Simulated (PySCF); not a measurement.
# C3H4NSe: results and run times by method

C3H4NSe (SMILES C=NC=C[Se-]) has 9 atoms, and is taken here with a charge of −1 and with spin multiplicity 1. A run at the CCSD(T)/def2-SVP level (108 basis functions) finished in 1.9 min in PySCF, on 1 thread of an Intel Xeon at 2.7 GHz. Every run below took under five minutes.

Neighbour distances: C–Se 1.84 Å, C–N 1.27 to 1.36 Å, C–C 1.35 Å, C–H 1.08 to 1.10 Å. Single points, computed with PySCF 2.14.0. Hardware for each run: 1 thread of an Intel Xeon at 2.7 GHz.

| Method | Basis | Energy (hartree) | Correlation energy (hartree) | HOMO–LUMO gap (eV) | Wall time | Notes |
| --- | --- | --- | --- | --- | --- | --- |
| HF | def2-SVP (108 functions) | −2569.76949 | – | 9.17 | 14 s | also forces |
| B3LYP | 6-31G* (103 functions) | −2572.77738 | – | 3.64 | 58 s | Cartesian functions; also forces |
| M06-2X | def2-SVP (108 functions) | −2572.55665 | – | 5.51 | 89 s | also forces |
| PBE0 | def2-SVP (108 functions) | −2572.12206 | – | 3.84 | 50 s | also forces |
| MP2 | pcseg-1 (103 functions) | −2570.52978 | −0.68824 | – | 35 s | 13 frozen orbitals; also forces |
| CCSD(T) | def2-SVP (108 functions) | −2570.62502 | −0.85553 | – | 1.9 min | 13 frozen orbitals |

At the same numerical settings on the same kind of machine, PBE0/def2-SVP took about 3.7 times as long as HF/def2-SVP. No ratio to HF/def2-SVP is drawn for B3LYP/6-31G*, MP2/pcseg-1 or CCSD(T)/def2-SVP, since the runs differ in settings. The highest filled level lies above zero in at least one run, where the extra charge is then held only by the finite basis.

The CCSD(T)/def2-SVP run was launched with `OMP_NUM_THREADS=1 python job.py`.

Each time is the wall time of a single run on a host shared with other jobs, which makes it rough. Results belong to these settings; their convergence is not shown here.
